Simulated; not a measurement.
# How long does r²SCAN take for PtTl2?

The system is a crystal of composition PtTl2. A run at the r²SCAN level (6 atoms, 6×6×10 k mesh) finished in 4.3 min, on 1 thread of an Intel Xeon Platinum 8488C (Sapphire Rapids). Every run below took under five minutes.

Cell: 6 atoms, space group P4_2/mnm, edges of 6.663, 6.668 and 3.945 Å, angles of 90°, 29.21 Å³ per atom. Single points with forces, stress, bands on a path, DOS, Bader charges and populations, computed with an electronic-structure code. Settings: a 6×6×10 k mesh; no spin polarisation. Each run used 1 thread of an Intel Xeon Platinum 8488C (Sapphire Rapids).

| Method | Basis | Gap (eV) | Pressure (GPa) | Largest force (eV/Å) | Wall time | Notes |
| --- | --- | --- | --- | --- | --- | --- |
| PBE | PAW, 420 eV | none | 0.0 | 0.000 | 2.4 min |  |
| r²SCAN | PAW, 500 eV | none | −2.3 | 0.041 | 4.3 min | also fields on a grid |

No ratio is drawn from the two times, since the runs differ in settings.

The r²SCAN run was launched with `dft run input.yaml --threads 1 --pin off --max-ram 2560MiB --backend cpu --events-out ev --progress --plain --runs-dir out`.

Times are wall-clock times, each measured once on a host shared with other jobs, which makes it rough. The times of the program are those of a development build of December 2026. The results hold for the settings shown, and need not be converged.
